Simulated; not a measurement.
# The cost of calculations on NbSi23O47

The system is a supercell of composition NbSi23O47. A run at the r²SCAN level (71 atoms, 1×1×1 shifted k mesh) took 25 s, on one NVIDIA H100 GPU and 2 threads of an AMD EPYC 7R13 (Zen 3). Every run below took under five minutes.

Starting cell: 71 atoms, edges of 9.902, 9.902 and 10.886 Å, angles of 90°, 90° and 120°, 13.02 Å³ per atom. Relaxation of the atoms, computed with an electronic-structure code. Further output: populations. Settings: plane waves to 420 eV with PAW; a 1×1×1 shifted k mesh; spin-polarised; symmetry off. PBEsol took 2.3 min on one NVIDIA H100 GPU and 2 threads of an AMD EPYC 7R13 (Zen 3). Result: gap 0.52 eV, net moment 1.00 μB.

Cell: 71 atoms, edges of 9.902, 9.902 and 10.886 Å, angles of 90°, 90° and 120°, 13.02 Å³ per atom. Its atoms' positions may differ from those above. Single point with forces, populations and analysis of states, run with an electronic-structure code. Settings: plane waves to 500 eV with PAW; a 1×1×1 shifted k mesh; spin-polarised; symmetry off. r²SCAN took 25 s on one NVIDIA H100 GPU and 2 threads of an AMD EPYC 7R13 (Zen 3). Result: gap 1.32 eV, largest force 0.517 eV/Å, net moment 1.00 μB.

The forces show that the atoms are well away from equilibrium.

The r²SCAN run was launched with `dft run in.yaml --threads 2 --pin off --max-ram 30400MiB --runs-dir r --events-out ev --progress --plain --backend cuda --devices 0, --max-vram 18GiB`.

Times are wall-clock times, each measured once on a shared host, where other jobs can slow it. Other jobs may have used the GPU too. The times of the program are those of a development build of December 2026. With spin, its times can include a search for a lower state. Gaps lie between the cell's highest filled and lowest empty level on the k mesh. The 1×1×1 mesh is coarse, and a denser one would cost more. The results hold for the settings shown, and need not be converged.
